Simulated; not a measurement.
What PBE and PBE0 cost for BSiH3O2

BSiH3O2 has 7 atoms, and is taken here as neutral and with spin multiplicity 1. A geometry optimisation at the PBE0-D4/def2-TZVP level (148 basis functions) needed 47 s, on 2 threads of an AMD EPYC 9R45 (Zen 5).

Neighbour distances at the start include: Si–O 1.83 Å, B–Si 2.23 Å, B–O 1.33 to 1.36 Å, Si–H 1.56 Å. Geometry optimisation, run with an electronic-structure code. Settings: def2-TZVP (148 functions). PBE0-D4 took 47 s on 2 threads of an AMD EPYC 9R45 (Zen 5). Result: energy −466.44154 hartree, dipole 1.63 D.

Neighbour distances at the start include: Si–O 1.35 Å, B–Si 1.88 Å, B–O 1.63 to 1.73 Å, Si–H 1.42 Å. Geometry optimisation, run with an electronic-structure code. Settings: def2-SVP (75 functions). PBE-D4 took 20 s on 2 threads of an Arm Neoverse V2. Result: energy −466.09949 hartree, dipole 1.55 D.

The PBE0-D4/def2-TZVP run was launched with:
    dft run in.yaml --threads 2 --pin off --events-out ev --progress --plain --max-ram 4352MiB

Each time is the wall time of a single run on a host shared with other jobs, which makes it rough. The times of the program are those of a development build of December 2026. Unless noted, its times include a search for a lower state from other starts. The results hold for the settings shown, and need not be converged.
